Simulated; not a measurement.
# Timings for SiNH2ClF: BLYP, CCSD(T) and more

SiNH2ClF (SMILES [NH][SiH](F)Cl) has 6 atoms, and is taken here as neutral and with spin multiplicity 2. A run at the CCSD(T)/cc-pV(Q+d)Z level (298 basis functions) finished in 61 s, on one NVIDIA H100 GPU and 2 threads of an AMD EPYC 7R13 (Zen 3). Every run below took under five minutes.

Neighbour distances include: Si–Cl 2.04 Å, Si–F 1.59 Å, Si–N 1.73 Å, Si–H 1.47 Å. Single points, computed with an electronic-structure code. Settings: unrestricted.

| Method | Basis | Energy (hartree) | Correlation energy (hartree) | Dipole (D) | Wall time | Hardware | Notes |
| --- | --- | --- | --- | --- | --- | --- | --- |
| BLYP-D4 | def2-TZVPP (174 functions) | −905.64001 | – | – | 5.5 s | 2 threads, AMD EPYC 7R13 (Zen 3) |  |
| revPBE-D4 | def2-TZVPP (174 functions) | −905.46927 | – | – | 5.0 s | 2 threads, AMD EPYC 7R13 (Zen 3) |  |
| B97M-V | def2-TZVPP (174 functions) | −905.41993 | – | – | 14 s | 2 threads, AMD EPYC 7R13 (Zen 3) |  |
| r²SCAN-D4 | def2-TZVPP (174 functions) | −905.53622 | – | 0.71 | 11 s | 2 threads, AMD EPYC 7R13 (Zen 3) | also forces |
| HSE06-D4 | def2-TZVPP (174 functions) | −905.20771 | – | – | 13 s | 2 threads, AMD EPYC 7R13 (Zen 3) |  |
| PBE0-D4 | def2-TZVPP (174 functions) | −905.22888 | – | – | 7.5 s | 2 threads, AMD EPYC 7R13 (Zen 3) |  |
| ωB97X-V | def2-TZVPP (174 functions) | −905.48943 | – | – | 20 s | 2 threads, AMD EPYC 7R13 (Zen 3) |  |
| B2PLYP | def2-TZVPP (174 functions) | −905.31563 | – | – | 10 s | 2 threads, AMD EPYC 7R13 (Zen 3) | 12 frozen orbitals |
| RPA@PBE | def2-TZVPP (174 functions) | −904.80324 | −1.17612 | – | 13 s | 2 threads, AMD EPYC 7R13 (Zen 3) | 12 frozen orbitals |
| CCSD(T) | cc-pV(D+d)Z (84 functions) | −904.19325 | −0.59676 | – | 14 s | 2 threads, AMD EPYC 7R13 (Zen 3) | 12 frozen orbitals |
| CCSD(T) | cc-pV(Q+d)Z (298 functions) | −904.56312 | −0.85134 | – | 61 s | 1 × NVIDIA H100 + 2 threads, AMD EPYC 7R13 (Zen 3) | 12 frozen orbitals |

No ratio to BLYP-D4/def2-TZVPP is drawn for the higher levels, because of different hardware or settings or searches for a lower state. A busy host probably lengthened the runs of HSE06-D4/def2-TZVPP and RPA@PBE/def2-TZVPP.

The CCSD(T)/cc-pV(Q+d)Z run was launched with `dft run in.yaml --threads 2 --pin off --events-out ev --progress --plain --max-ram 32768MiB --backend cuda --devices 0, --max-vram 18GiB`.

Each time is the wall time of a single run on a shared host, where other jobs can slow it. Other jobs may have used the GPU too. The program was a development build of December 2026, and later builds may differ in speed. Unless noted, its times include a search for a lower state from other starts. The results hold for the settings shown, and need not be converged.
